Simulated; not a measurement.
# What HF and r²SCAN cost for C4H9GeN

C4H9GeN (SMILES C=C(N)[C](=C)[GeH3]) has 15 atoms, and is taken here as neutral and with spin multiplicity 1. A run at the r²SCAN-D4/def2-SVP level (147 basis functions) needed 5.7 s, on 2 threads of an Intel Xeon at 2.5 GHz (Skylake/Cascade Lake).

Neighbour distances include: Ge–C 1.96 Å, C–N 1.39 Å, C–C 1.33 to 1.47 Å, Ge–H 1.50 Å. Single points, computed with an electronic-structure code. Each run used 2 threads of an Intel Xeon at 2.5 GHz (Skylake/Cascade Lake).

| Method | Basis | Energy (hartree) | HOMO–LUMO gap (eV) | Wall time | Notes |
| --- | --- | --- | --- | --- | --- |
| r²SCAN-D4 | def2-SVP (147 functions) | −2288.99311 | 3.61 | 5.7 s | no search from other starts |
| HF | STO-3G (52 functions) | −2260.27944 | – | 1.2 s |  |

No cost ratio is given, since the runs differ in settings.

The r²SCAN-D4/def2-SVP run was launched with `dft run input.yaml --threads 2 --pin off --max-ram 5220MiB --events-out events.jsonl --progress --plain --runs-dir runs`.

Times are wall-clock times, each measured once on a shared host, where other jobs can slow it. The times of the program are those of a development build of December 2026. Unless noted, its times include a search for a lower state from other starts. The results hold for the settings shown, and need not be converged.
